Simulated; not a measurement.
# AsHF: results and run times by method

AsHF has 3 atoms, and is taken here with a charge of +1 and with spin multiplicity 5, which need not be its ground state. A run at the CCSDTQ/cc-pVDZ level (46 basis functions) needed 57 s, on one NVIDIA H100 GPU and 2 threads of an AMD EPYC 7R13 (Zen 3). Every run below took under a minute.

Neighbour distances: As–F 1.80 Å, As–H 1.68 Å. Single points, run with an electronic-structure code. Settings: unrestricted.

| Method | Basis | Energy (hartree) | Correlation energy (hartree) | Wall time | Hardware | Notes |
| --- | --- | --- | --- | --- | --- | --- |
| PBE | cc-pVDZ (46 functions) | −2335.21972 | – | 3.4 s | 1 thread, AMD EPYC 7R13 (Zen 3) |  |
| revPBE | cc-pVDZ (46 functions) | −2335.44624 | – | 3.5 s | 1 thread, AMD EPYC 7R13 (Zen 3) |  |
| r²SCAN | cc-pVDZ (46 functions) | −2335.60623 | – | 8.5 s | 1 thread, AMD EPYC 7R13 (Zen 3) | also forces |
| HF | cc-pVDZ (46 functions) | −2333.66392 | – | 1.6 s | 1 thread, AMD EPYC 7R13 (Zen 3) |  |
| B3LYP | cc-pVDZ (46 functions) | −2335.69076 | – | 4.0 s | 1 thread, AMD EPYC 7R13 (Zen 3) |  |
| PBE0 | cc-pVDZ (46 functions) | −2335.29142 | – | 4.0 s | 1 thread, AMD EPYC 7R13 (Zen 3) | also forces |
| ωB97M-V | cc-pVDZ (46 functions) | −2335.49998 | – | 13 s | 1 thread, AMD EPYC 7R13 (Zen 3) | also forces |
| B2PLYP | cc-pVDZ (46 functions) | −2335.16536 | – | 4.2 s | 1 thread, AMD EPYC 7R13 (Zen 3) | 15 frozen orbitals |
| RPA@PBE | cc-pVDZ (46 functions) | −2334.00721 | −0.40026 | 4.6 s | 1 thread, AMD EPYC 7R13 (Zen 3) | 15 frozen orbitals |
| CCSD(T) | cc-pVDZ (46 functions) | −2333.89213 | −0.22820 | 7.0 s | 1 thread, AMD EPYC 7R13 (Zen 3) | 15 frozen orbitals; also forces |
| CCSD(T) | cc-pVTZ (87 functions) | −2334.08004 | −0.30666 | 28 s | 1 thread, AMD EPYC 7R13 (Zen 3) | 15 frozen orbitals; also forces |
| CCSDT(Q) | cc-pVDZ (46 functions) | −2333.89288 | −0.22894 | 14 s | 1 thread, AMD EPYC 7R13 (Zen 3) | 15 frozen orbitals |
| CCSDTQ | cc-pVDZ (46 functions) | −2333.89289 | −0.22895 | 57 s | 1 × NVIDIA H100 + 2 threads, AMD EPYC 7R13 (Zen 3) | 15 frozen orbitals |

No ratio to PBE/cc-pVDZ is drawn for the higher levels, because of different hardware or settings or searches for a lower state. CCSDTQ/cc-pVDZ lies 0.76 millihartree below CCSD(T)/cc-pVDZ.

The CCSDTQ/cc-pVDZ run was launched with `dft run in.yaml --threads 2 --pin off --events-out ev --progress --plain --max-ram 24576MiB --backend cuda --devices 0, --max-vram 18GiB`.

Times are wall-clock times, each measured once on a host shared with other jobs, which makes it rough. Other jobs may have used the GPU too. The program was a development build of December 2026, and later builds may differ in speed. Unless noted, its times include a search for a lower state from other starts. The results hold for the settings shown, and need not be converged.
